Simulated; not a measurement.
ScSiH4O2F: results and run times by method

ScSiH4O2F has 9 atoms, and is taken here with a charge of +1 and with spin multiplicity 2. A run at the ωB97/def2-mTZVP level (134 basis functions) finished in 26 s, on 4 threads of an Arm Neoverse V1. Every run below took under a minute.

Neighbour distances include: Sc–F 1.85 Å, Sc–O 1.86 to 1.89 Å, Si–O 1.63 Å, Si–H 1.49 Å. Single points, run with an electronic-structure code. Settings: def2-mTZVP (134 functions). Hardware for each run: 4 threads of an Arm Neoverse V1.

Method  Energy (hartree)  Wall time  Notes
LDA     −1298.05362       8.0 s      restricted open-shell
ωB97    −1302.80835       26 s       unrestricted

No cost ratio is given, since the runs differ in settings.

The ωB97 run was launched with:
    dft run in.yaml --threads 4 --pin off --events-out ev --progress --plain --max-ram 10444MiB

Times are wall-clock times, each measured once on a shared host, where other jobs can slow it. The program was a development build of December 2026, and later builds may differ in speed. Unless noted, its times include a search for a lower state from other starts. Results belong to these settings; their convergence is not shown here.
